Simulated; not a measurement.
# Timings for TiIn32O48: PBE, HSE06 and more

The system is a supercell of composition TiIn32O48. A run at the HSE06 level (81 atoms, 1×1×1 k mesh) needed 19 s, on one NVIDIA H100 GPU and 4 threads of an AMD EPYC 7R13 (Zen 3), building on an earlier run. Every run below took under a minute.

Cell: 81 atoms, edges of 10.289 Å, angles of 90°, 13.45 Å³ per atom. Single points with forces, run with an electronic-structure code. Settings: a 1×1×1 k mesh; no spin polarisation. Hardware for each run: one NVIDIA H100 GPU and 4 threads of an AMD EPYC 7R13 (Zen 3).
- PBE (plane waves to 420 eV with PAW (an earlier set); started from an earlier run): 5.6 s; gap 0.89 eV, largest force 0.032 eV/Å
- r²SCAN (plane waves to 500 eV with PAW (an earlier set)): 11 s; gap 1.10 eV, largest force 0.252 eV/Å
- HSE06 (plane waves to 420 eV with PAW (an earlier set); started from an earlier run; also populations and analysis of states): 19 s; gap 1.59 eV, largest force 0.533 eV/Å

No ratio to PBE is drawn for r²SCAN or HSE06, since the runs differ in settings. From PBE to HSE06 the gap goes from 0.89 to 1.59 eV. At one k point in this cell, the results of HSE06 may be off.

Times are wall-clock times, each measured once on a host shared with other jobs, which makes it rough. Other jobs may have used the GPU too. The times of the program are those of a development build of December 2026. Gaps lie between the cell's highest filled and lowest empty level on the k mesh. Results belong to these settings; their convergence is not shown here.
